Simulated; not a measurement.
# How long does BHLYP take for CH5BF?

CH5BF has 8 atoms, and is taken here as neutral and with spin multiplicity 2. A geometry optimisation at the BHLYP-D4/6-31G* level (55 basis functions) finished in 44 s, on 1 thread of an Intel Xeon Platinum 8259CL (Cascade Lake). Every run below took under a minute.

Neighbour distances at the start: C–F 1.36 Å, C–H 1.09 Å, B–H 1.18 Å. No bond of normal length joins BH2 and CH3F, which come within 2.51 Å. Geometry optimisation, computed with an electronic-structure code. Settings: 6-31G* (55 functions); unrestricted. BHLYP-D4 took 44 s on 1 thread of an Intel Xeon Platinum 8259CL (Cascade Lake). Result: energy −165.60072 hartree, dipole 3.51 D.

Neighbour distances at the start: C–F 1.35 Å, C–H 1.09 Å, B–H 1.18 Å. No bond of normal length joins BH2 and CH3F, which come within 2.52 Å. Geometry optimisation, run with an electronic-structure code. Settings: def2-SVP (67 functions); unrestricted. HF took 22 s on 1 thread of an AMD EPYC 7R43 (Zen 3). Result: energy −164.66635 hartree, dipole 2.44 D.

The BHLYP-D4/6-31G* run was launched with `dft run input.yaml --threads 1 --pin off --max-ram 2048MiB --backend cpu --events-out ev --progress --plain --runs-dir out`.

Each time is the wall time of a single run on a host shared with other jobs, which makes it rough. The times of the program are those of a development build of December 2026. Unless noted, its times include a search for a lower state from other starts. Results belong to these settings; their convergence is not shown here.
